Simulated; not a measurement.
# What PBE and r²SCAN cost for Si2H2O5

The system is a crystal of composition Si2H2O5. A run at the r²SCAN level (18 atoms, 5×5×5 k mesh) finished in 2.4 min, on 1 thread of an Arm Neoverse V2. Every run below took under five minutes.

Cell: 18 atoms, space group Cc, edges of 8.971, 8.971 and 5.222 Å, angles of 103.8°, 103.8° and 37.2°, 13.66 Å³ per atom. Single points with forces, stress, populations and field gradients, computed with an electronic-structure code. Settings: a 5×5×5 k mesh; no spin polarisation. Hardware for each run: 1 thread of an Arm Neoverse V2.

| Method | Basis | Gap (eV) | Pressure (GPa) | Largest force (eV/Å) | Wall time |
| --- | --- | --- | --- | --- | --- |
| PBE | PAW, 420 eV | 5.30 | 0.1 | 0.254 | 73 s |
| r²SCAN | PAW, 500 eV | 5.90 | −3.7 | 0.641 | 2.4 min |

No ratio is drawn from the two times, since the runs differ in settings.

The r²SCAN run was launched with `dft run input.yaml --threads 1 --pin off --max-ram 2560MiB --backend cpu --events-out ev --progress --plain --runs-dir out`.

Times are wall-clock times, each measured once on a shared host, where other jobs can slow it. The times of the program are those of a development build of December 2026. Gaps are read on the k mesh, which can miss the band edges. Results belong to these settings; their convergence is not shown here.
